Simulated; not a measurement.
# How long does r²SCAN take for BSbH2?

BSbH2 (SMILES [B][SbH2]) has 4 atoms, and is taken here as neutral and with spin multiplicity 1. A run at the r²SCAN-D4/def2-SVP level (50 basis functions) took 1.2 s, on 1 thread of an Arm Neoverse V1. Every run below took under ten seconds.

Neighbour distances: B–Sb 2.13 Å, Sb–H 1.69 Å. Single points, run with an electronic-structure code. Each run used 1 thread of an Arm Neoverse V1.

| Method | Basis | Energy (hartree) | HOMO–LUMO gap (eV) | Wall time | Notes |
| --- | --- | --- | --- | --- | --- |
| r²SCAN-D4 | def2-SVP (50 functions) | −266.17032 | 1.62 | 1.2 s | no search from other starts; core potential |
| HF | STO-3G (34 functions) | −6276.69443 | – | 0.26 s |  |

No cost ratio is given, since the runs differ in settings.

The r²SCAN-D4/def2-SVP run was launched with `dft run input.yaml --threads 1 --pin off --max-ram 2610MiB --events-out events.jsonl --progress --plain --runs-dir runs`.

Times are wall-clock times, each measured once on a shared host, where other jobs can slow it. The times of the program are those of a development build of December 2026. Unless noted, its times include a search for a lower state from other starts. The results hold for the settings shown, and need not be converged.
